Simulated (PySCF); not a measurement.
# C7H11As at 2 levels of theory: results, times and hardware

C7H11As (SMILES C[As](C)C1C=CC=C1) has 19 atoms, and is taken here as neutral and with spin multiplicity 1. A run at the PBE0/pcSseg-1 level (215 basis functions) needed 20 s in PySCF, on 1 thread of an Arm Neoverse V1. Every run below took under a minute.

Neighbour distances: C–As 1.97 to 2.04 Å, C–C 1.35 to 1.48 Å, C–H 1.08 to 1.09 Å. Single points, run with PySCF 2.14.0 (with in-house routines). Settings: pcSseg-1 (215 functions); density fitting; continuum solvent, cyclohexane. Each one ran with 1 thread of an Arm Neoverse V1.
- CAM-B3LYP: 27 s; energy −2508.90149 hartree, HOMO–LUMO gap 7.86 eV, dipole 0.99 D
- PBE0: 20 s; energy −2508.33327 hartree, HOMO–LUMO gap 5.52 eV, dipole 1.08 D

Times are wall-clock times, each measured once on a shared host, where other jobs can slow it. The results hold for the settings shown, and need not be converged.
